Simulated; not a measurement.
# The cost of calculations on C5H7NSi

C5H7NSi (SMILES N#C[SiH]1CC=CC1) has 14 atoms, and is taken here as neutral and with spin multiplicity 1. A run at the CCSD(T)/def2-SVP level (137 basis functions) finished in 20 s, on 4 threads of an Arm Neoverse V2. Every run below took under a minute.

Neighbour distances include: Si–C 1.87 to 1.90 Å, C–N 1.16 Å, C–C 1.34 to 1.52 Å, Si–H 1.49 Å. Single points, run with an electronic-structure code. Each run used 4 threads of an Arm Neoverse V2.
- MP2 (def2-TZVPP, 326 functions; 11 frozen orbitals): 8.4 s; energy −538.00403 hartree, correlation energy −1.10545 hartree
- CCSD(T) (def2-SVP, 137 functions; 11 frozen orbitals): 20 s; energy −537.51762 hartree, correlation energy −1.00173 hartree

No cost ratio is given, since the runs differ in settings.

Another geometry was used too. Neighbour distances include: Si–C 1.87 to 1.91 Å, C–N 1.15 Å, C–C 1.32 to 1.50 Å, Si–H 1.47 Å. Single point, run with an electronic-structure code. Settings: def2-SVP (137 functions); no search from other starts. r²SCAN-D4 took 1.8 s on 4 threads of an Arm Neoverse V2. Result: energy −538.51825 hartree.

The CCSD(T)/def2-SVP run was launched with `dft run input.yaml --threads 4 --pin off --max-ram 7830MiB --events-out events.jsonl --progress --plain --runs-dir runs`.

Times are wall-clock times, each measured once on a shared host, where other jobs can slow it. The program was a development build of December 2026, and later builds may differ in speed. Unless noted, its times include a search for a lower state from other starts. The results hold for the settings shown, and need not be converged.
